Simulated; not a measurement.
# C4H12Sn: results and run times by method

C4H12Sn has 17 atoms, and is taken here as neutral and with spin multiplicity 3, which need not be its ground state. A run at the PBE0-D4/def2-TZVP level (246 basis functions) finished in 20 s, on 2 threads of an AMD EPYC 7R13 (Zen 3).

Neighbour distances: Sn–C 2.16 to 2.17 Å, C–C 1.53 Å, Sn–H 1.73 Å, C–H 1.10 Å. Single points, computed with an electronic-structure code. Settings: def2-TZVP (246 functions); unrestricted; no search from other starts; core potential. Each run used 2 threads of an AMD EPYC 7R13 (Zen 3).
- PBE-D4 (started from an earlier run): 9.0 s; energy −373.54533 hartree
- r²SCAN-D4 (started from an earlier run): 15 s; energy −373.74831 hartree
- PBE0-D4: 20 s; energy −373.57733 hartree

No ratio to PBE-D4 is drawn for r²SCAN-D4 or PBE0-D4, because of different settings or a start from an earlier run.

The PBE0-D4 run was launched with `dft run in.yaml --threads 2 --pin off --events-out ev --progress --plain --max-ram 32768MiB --backend cpu`.

Times are wall-clock times, each measured once on a shared host, where other jobs can slow it. The times of the program are those of a development build of December 2026. Results belong to these settings; their convergence is not shown here.
